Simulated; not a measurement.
The cost of calculations on CNa

CNa has 2 atoms, and is taken here as neutral and with spin multiplicity 6, which need not be its ground state. A run at the CCSDT(Q)/cc-pVTZ level (64 basis functions) took 12 s, on 1 thread of an Arm Neoverse V2. Every run below took under a minute.

Neighbour distances: Na–C 2.23 Å. The geometry need not be a minimum. Single points, computed with an electronic-structure code.

Method    Basis                       Energy (hartree)  Correlation energy (hartree)  Wall time  Hardware                                           Notes
PBE       cc-pVTZ (64 functions)      −199.78220        –                             1.7 s      1 thread, Arm Neoverse V2                          unrestricted
r²SCAN    cc-pVTZ (64 functions)      −199.92475        –                             3.5 s      1 thread, Arm Neoverse V2                          unrestricted
HF        cc-pVTZ (64 functions)      −199.42549        –                             0.21 s     1 thread, Arm Neoverse V2                          unrestricted
B3LYP     cc-pVTZ (64 functions)      −199.95465        –                             1.7 s      1 thread, Arm Neoverse V2                          unrestricted
PBE0      cc-pVTZ (64 functions)      −199.81056        –                             1.6 s      1 thread, Arm Neoverse V2                          unrestricted
ωB97M-V   cc-pVTZ (64 functions)      −199.91232        –                             7.5 s      1 thread, Arm Neoverse V2                          unrestricted
B2PLYP    cc-pVTZ (64 functions)      −199.79409        –                             2.6 s      1 thread, Arm Neoverse V2                          6 frozen orbitals; unrestricted
RPA@PBE   cc-pVTZ (64 functions)      −199.53091        −0.11416                      1.8 s      1 thread, Arm Neoverse V2                          6 frozen orbitals; unrestricted
CCSD(T)   cc-pVTZ (64 functions)      −199.46116        −0.03565                      2.2 s      1 thread, Arm Neoverse V2                          6 frozen orbitals; unrestricted
CCSD(T)   def2-QZVPP (115 functions)  −199.46652        −0.03737                      4.3 s      4 threads, Arm Neoverse V2                         6 frozen orbitals; unrestricted
CCSDT(Q)  cc-pVTZ (64 functions)      −199.46127        −0.03576                      12 s       1 thread, Arm Neoverse V2                          6 frozen orbitals; unrestricted
full CI   cc-pVDZ (32 functions)      −199.43950        –                             9.0 s      1 × NVIDIA H100 + 1 thread, AMD EPYC 7R13 (Zen 3)  6 frozen orbitals; restricted open-shell

No ratio to PBE/cc-pVTZ is drawn for the higher levels, because of different hardware or settings or searches for a lower state. CCSDT(Q)/cc-pVTZ lies 0.11 millihartree below CCSD(T)/cc-pVTZ.

The CCSDT(Q)/cc-pVTZ run was launched with:
    dft run in.yaml --threads 1 --pin off --events-out ev --progress --plain --max-ram 2393MiB

Times are wall-clock times, each measured once on a host shared with other jobs, which makes it rough. Other jobs may have used the GPU too. The times of the program are those of a development build of December 2026. Unless noted, its times include a search for a lower state from other starts. Results belong to these settings; their convergence is not shown here.
